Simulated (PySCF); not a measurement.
# C2H2BCl3 at 5 levels of theory: results, times and hardware

C2H2BCl3 (SMILES ClC=CB(Cl)Cl) has 8 atoms, and is taken here as neutral and with spin multiplicity 1. An NMR calculation at the B3LYP/pcSseg-2 level (265 basis functions) finished in 58 s in PySCF, on 1 thread of an Arm Neoverse N1. Every run below took under five minutes.

Neighbour distances include: C–Cl 1.71 Å, B–Cl 1.75 to 1.76 Å, C–C 1.34 Å, B–C 1.54 Å. NMR calculations, run with PySCF 2.14.0 (with in-house routines). Settings: pcSseg-2 (265 functions); density fitting. Each run used 1 thread of an Arm Neoverse N1.

| Method | Mean C shielding (ppm) | Mean H shielding (ppm) | HOMO–LUMO gap (eV) | Wall time |
| --- | --- | --- | --- | --- |
| B97-D | 28.7 | 24.21 | 3.86 | 63 s |
| PBE | 23.6 | 23.88 | 3.77 | 63 s |
| B3LYP | 22.0 | 24.14 | 5.33 | 58 s |
| B97-2 | 30.2 | 24.14 | 5.48 | 49 s |
| PBE0 | 27.2 | 23.95 | 5.73 | 48 s |

With matching settings and hardware, PBE0 took about 0.77 times as long as PBE. A ratio under one can come from fewer iterations or a quieter host.

Times are wall-clock times, each measured once on a host shared with other jobs, which makes it rough. The results hold for the settings shown, and need not be converged.
